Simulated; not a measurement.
# CuSe6 at 3 levels of theory: results, times and hardware

CuSe6 has 7 atoms, and is taken here with a charge of −1 and with spin multiplicity 1. A run at the PBE0-D4/def2-TZVP level (333 basis functions) finished in 26 s, on 4 threads of an Arm Neoverse V2. Every run below took under a minute.

Neighbour distances: Se–Se 2.32 to 2.44 Å, Cu–Se 2.26 to 2.46 Å. Single points, run with an electronic-structure code. Settings: def2-TZVP (333 functions); no search from other starts. Hardware for each run: 4 threads of an Arm Neoverse V2.
- PBE-D4 (started from an earlier run): 9.5 s; energy −16047.77303 hartree, HOMO–LUMO gap 1.05 eV
- LC-ωPBE (started from an earlier run): 16 s; energy −16047.90289 hartree, HOMO–LUMO gap 7.05 eV
- PBE0-D4: 26 s; energy −16048.20293 hartree, HOMO–LUMO gap 2.76 eV

No ratio to PBE-D4 is drawn for LC-ωPBE or PBE0-D4, because of different settings or a start from an earlier run.

The PBE0-D4 run was launched with `dft run in.yaml --threads 4 --pin off --events-out ev --progress --plain --max-ram 6963MiB`.

Times are wall-clock times, each measured once on a shared host, where other jobs can slow it. The program was a development build of December 2026, and later builds may differ in speed. The results hold for the settings shown, and need not be converged.
